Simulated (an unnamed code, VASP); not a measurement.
# How long does HSE06 take for Ga4P3N?

The system is a crystal of composition Ga4P3N. A run at the HSE06 level (8 atoms, 4×4×4 k mesh) needed 3.7 min in the unnamed code, on 4 threads of an Arm Neoverse V1.

Cell: 8 atoms, space group Amm2, edges of 3.697, 6.398 and 6.398 Å, angles of 70.8°, 90° and 90°, 17.86 Å³ per atom. Single points with forces, stress and bands on a path, run with the unnamed code. Settings: no spin polarisation. Each one ran with 4 threads of an Arm Neoverse V1.

| Method | Basis | k mesh | Gap (eV) | Pressure (GPa) | Largest force (eV/Å) | Wall time | Notes |
| --- | --- | --- | --- | --- | --- | --- | --- |
| PBE | PAW, 420 eV | 8×4×4 | none | 3.0 | 0.086 | 22 s | also fields on a grid |
| r²SCAN | PAW, 500 eV | 8×4×4 | 0.06 | 0.0 | 0.009 | 23 s | also fields on a grid |
| HSE06 | PAW, 420 eV | 4×4×4 | 0.04 | 0.6 | 0.109 | 3.7 min |  |

No ratio to PBE is drawn for r²SCAN or HSE06, since the runs differ in settings.

Starting cell: 8 atoms, space group Amm2, edges of 3.739, 6.465 and 6.465 Å, angles of 70.7°, 90° and 90°, 18.43 Å³ per atom. Relaxation of cell and atoms, computed with VASP 6.6.1. Settings: plane waves to 600 eV with PAW (Ga_d, N, P); a 6×4×4 k mesh; no spin polarisation; r²SCAN. Result: relaxed volume 17.86 Å³/atom, gap 0.07 eV.

The HSE06 run was launched with `dft run input.yaml --threads 4 --pin off --max-ram 6451MiB --backend cpu --events-out ev --progress --plain --runs-dir out`.

Each time is the wall time of a single run on a host shared with other jobs, which makes it rough. The times of the unnamed code are those of a development build of December 2026. Gaps are read on the k mesh, which can miss the band edges. The results hold for the settings shown, and need not be converged.
